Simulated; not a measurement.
# W23CuS47 at 3 levels of theory: results, times and hardware

The system is a supercell of composition W23CuS47 with a charge of +1 per cell. A run at the HSE06 level (71 atoms, 1×1×1 shifted k mesh) finished in 80 s, on one NVIDIA H100 GPU and 4 threads of an AMD EPYC 7R13 (Zen 3), building on an earlier run.

Cell: 71 atoms, edges of 10.833, 10.833 and 12.165 Å, angles of 90°, 90° and 120°, 17.41 Å³ per atom. Single points with forces, computed with an electronic-structure code. Settings: spin-polarised; total moment held. Hardware for each run: one NVIDIA H100 GPU and 4 threads of an AMD EPYC 7R13 (Zen 3).

| Method | Basis | k mesh | Gap (eV) | Largest force (eV/Å) | Net moment (μB) | Wall time | Notes |
| --- | --- | --- | --- | --- | --- | --- | --- |
| PBE | PAW (an earlier set), 420 eV | 2×2×2 shifted | 0.04 | 0.185 | 2.00 | 23 s | started from an earlier run; also populations, field gradients and analysis of states |
| r²SCAN | PAW (an earlier set), 500 eV | 2×2×2 shifted | 0.17 | 0.374 | 2.00 | 12 s |  |
| HSE06 | PAW (an earlier set), 420 eV | 1×1×1 shifted | – | 0.528 | – | 80 s | started from an earlier run; also populations, field gradients and analysis of states |

No ratio to PBE is drawn for r²SCAN or HSE06, since the runs differ in settings. At one k point in this cell, the results of HSE06 may be off.

Times are wall-clock times, each measured once on a shared host, where other jobs can slow it. Other jobs may have used the GPU too. The times of the program are those of a development build of December 2026. With spin, its times can include a search for a lower state. Gaps lie between the cell's highest filled and lowest empty level on the k mesh. Results belong to these settings; their convergence is not shown here.
